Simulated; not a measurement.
# C4H3NOS2: results and run times by method

C4H3NOS2 (SMILES O=Cc1nscc1S) has 11 atoms, and is taken here as neutral and with spin multiplicity 1. A run at the CCSD(T)/def2-SVP level (135 basis functions) needed 23 s, on 4 threads of an Arm Neoverse V1. Every run below took under a minute.

Neighbour distances include: N–S 1.65 Å, C–S 1.73 to 1.76 Å, C–O 1.21 Å, C–N 1.32 Å. Single points, run with an electronic-structure code. Each run used 4 threads of an Arm Neoverse V1.

| Method | Basis | Energy (hartree) | Correlation energy (hartree) | Wall time | Notes |
| --- | --- | --- | --- | --- | --- |
| MP2 | def2-TZVPP (312 functions) | −1079.08487 | −1.40294 | 9.3 s | 16 frozen orbitals |
| CCSD(T) | def2-SVP (135 functions) | −1078.28172 | −1.21129 | 23 s | 16 frozen orbitals |

No ratio is drawn from the two times, since the runs differ in settings.

Another geometry was used too. Neighbour distances include: N–S 1.61 Å, C–S 1.72 to 1.74 Å, C–O 1.21 Å, C–N 1.32 Å. Single point, run with an electronic-structure code. Settings: def2-SVP (135 functions); no search from other starts. r²SCAN-D4 took 2.0 s on 4 threads of an Arm Neoverse V1. Result: energy −1079.89647 hartree.

The CCSD(T)/def2-SVP run was launched with `dft run input.yaml --threads 4 --pin off --max-ram 7830MiB --events-out events.jsonl --progress --plain --runs-dir runs`.

Times are wall-clock times, each measured once on a shared host, where other jobs can slow it. The times of the program are those of a development build of December 2026. Unless noted, its times include a search for a lower state from other starts. Results belong to these settings; their convergence is not shown here.
